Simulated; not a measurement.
# CH4BeGeSi: results and run times by method

CH4BeGeSi has 8 atoms, and is taken here as neutral and with spin multiplicity 1. A run at the r²SCAN-D4/def2-SVP level (93 basis functions) finished in 1.5 s, on 2 threads of an Arm Neoverse V2. Every run below took under ten seconds.

Neighbour distances include: Ge–C 1.84 Å, Be–Ge 2.47 Å, Si–C 1.84 Å, Be–Si 2.19 Å. Single points, run with an electronic-structure code. Hardware for each run: 2 threads of an Arm Neoverse V2.

| Method | Basis | Energy (hartree) | Wall time | Notes |
| --- | --- | --- | --- | --- |
| r²SCAN-D4 | def2-SVP (93 functions) | −2421.14737 | 1.5 s | no search from other starts |
| HF | STO-3G (41 functions) | −2391.36243 | 0.18 s |  |

No ratio is drawn from the two times, since the runs differ in settings.

The r²SCAN-D4/def2-SVP run was launched with `dft run input.yaml --threads 2 --pin off --max-ram 4350MiB --events-out events.jsonl --progress --plain --runs-dir runs`.

Each time is the wall time of a single run on a host shared with other jobs, which makes it rough. The times of the program are those of a development build of December 2026. Unless noted, its times include a search for a lower state from other starts. The results hold for the settings shown, and need not be converged.
